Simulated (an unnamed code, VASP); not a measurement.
# How long does HSE06 take for Al16N15F?

The system is a supercell of composition Al16N15F with a charge of +2 per cell. A run at the HSE06 level (32 atoms, 1×1×1 shifted k mesh) finished in 39 s in the unnamed code, on one NVIDIA H100 GPU and 2 threads of an AMD EPYC 7R13 (Zen 3), building on an earlier run.

Cell: 32 atoms, edges of 6.260, 6.260 and 10.036 Å, angles of 90°, 90° and 120°, 10.65 Å³ per atom. Single points with forces, run with the unnamed code. Settings: no spin polarisation. Each one ran with one NVIDIA H100 GPU and 2 threads of an AMD EPYC 7R13 (Zen 3).
- PBE (plane waves to 420 eV with PAW; 1×1×1 mesh; started from an earlier run): 28 s; gap 2.98 eV, largest force 0.840 eV/Å
- r²SCAN (plane waves to 500 eV with PAW; 1×1×1 shifted mesh): 29 s; gap 5.56 eV, largest force 0.111 eV/Å
- HSE06 (plane waves to 420 eV with PAW; 1×1×1 shifted mesh; started from an earlier run; also populations and analysis of states): 39 s; gap 6.37 eV, largest force 0.126 eV/Å

No ratio to PBE is drawn for r²SCAN or HSE06, since the runs differ in settings. A busy host probably lengthened the runs of r²SCAN and HSE06.

The cell is the same as above. Single points with forces and stress, run with VASP 6.6.1. Settings: no spin polarisation.
- PBE (plane waves to 520 eV with PAW (Al, F, N); 1×1×1 mesh): largest force 0.836 eV/Å
- r²SCAN (plane waves to 580 eV with PAW (Al, F, N); 1×1×1 shifted mesh; symmetry off): largest force 0.129 eV/Å
- HSE06 (plane waves to 520 eV with PAW (Al, F, N); 1×1×1 shifted mesh; PRECFOCK = Fast; symmetry off): largest force 0.119 eV/Å

Each step of the HSE06 (VASP) run was launched with `mpirun -np 1 vasp_std > vasp.out`.

Times are wall-clock times, each measured once on a shared host, where other jobs can slow it. Other jobs may have used the GPU too. The unnamed code was a development build of December 2026, and later builds may differ in speed. Gaps lie between the cell's highest filled and lowest empty level on the k mesh. The 1×1×1 mesh is coarse, and a denser one would cost more. Results belong to these settings; their convergence is not shown here.
